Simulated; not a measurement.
C10H18: results and run times by method

C10H18 (SMILES C1CCC2CCCCC2C1) has 28 atoms, and is taken here as neutral and with spin multiplicity 3, which need not be its ground state. A run at the BHLYP/def2-TZVPD level (532 basis functions) took 53 s, on one NVIDIA H100 GPU and 4 threads of an AMD EPYC 7R13 (Zen 3). Every run below took under a minute.

Neighbour distances: C–C 1.52 to 1.53 Å, C–H 1.09 to 1.10 Å. Single points, computed with an electronic-structure code. Each one ran with one NVIDIA H100 GPU and 4 threads of an AMD EPYC 7R13 (Zen 3).

Method  Basis                       Energy (hartree)  Wall time  Notes
PBEsol  def2-SVPD (344 functions)   −389.16126        55 s       restricted open-shell; density fitting
BHLYP   def2-TZVPD (532 functions)  −391.52311        53 s       unrestricted

No cost ratio is given, since the runs differ in settings.

The BHLYP/def2-TZVPD run was launched with:
    dft run in.yaml --threads 4 --pin off --events-out ev --progress --plain --max-ram 66560MiB --backend cuda --devices 0, --max-vram 37GiB

Times are wall-clock times, each measured once on a shared host, where other jobs can slow it. Other jobs may have used the GPU too. The program was a development build of December 2026, and later builds may differ in speed. Unless noted, its times include a search for a lower state from other starts. Results belong to these settings; their convergence is not shown here.
